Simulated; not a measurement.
# CH4BFN: results and run times by method

CH4BFN (SMILES C[NH+]=BF) has 8 atoms, and is taken here with a charge of +1 and with spin multiplicity 1. A run at the CCSD(T)/def2-TZVP level (148 basis functions) needed 14 s, on 1 thread of an Intel Xeon 6975P-C (Granite Rapids). Every run below took under a minute.

Neighbour distances include: B–F 1.24 Å, C–N 1.48 Å, B–N 1.31 Å, N–H 1.02 Å. Single points, computed with an electronic-structure code. Hardware for each run: 1 thread of an Intel Xeon 6975P-C (Granite Rapids).

| Method | Basis | Energy (hartree) | HOMO–LUMO gap (eV) | Wall time | Notes |
| --- | --- | --- | --- | --- | --- |
| r²SCAN-D4 | def2-SVP (76 functions) | −219.43930 | 5.97 | 0.82 s | no search from other starts |
| HF | STO-3G (24 functions) | −215.75083 | – | 0.08 s |  |

No cost ratio is given, since the runs differ in settings.

Another geometry was used too. Neighbour distances include: B–F 1.25 Å, C–N 1.50 Å, B–N 1.32 Å, N–H 1.03 Å. Single point, run with an electronic-structure code. Settings: def2-TZVP (148 functions). CCSD(T) (4 frozen orbitals) took 14 s on 1 thread of an Intel Xeon 6975P-C (Granite Rapids). Result: energy −219.39186 hartree, correlation energy −0.73485 hartree.

The CCSD(T)/def2-TZVP run was launched with `dft run input.yaml --threads 1 --pin off --max-ram 2610MiB --events-out events.jsonl --progress --plain --runs-dir runs`.

Times are wall-clock times, each measured once on a shared host, where other jobs can slow it. The program was a development build of December 2026, and later builds may differ in speed. Unless noted, its times include a search for a lower state from other starts. The results hold for the settings shown, and need not be converged.
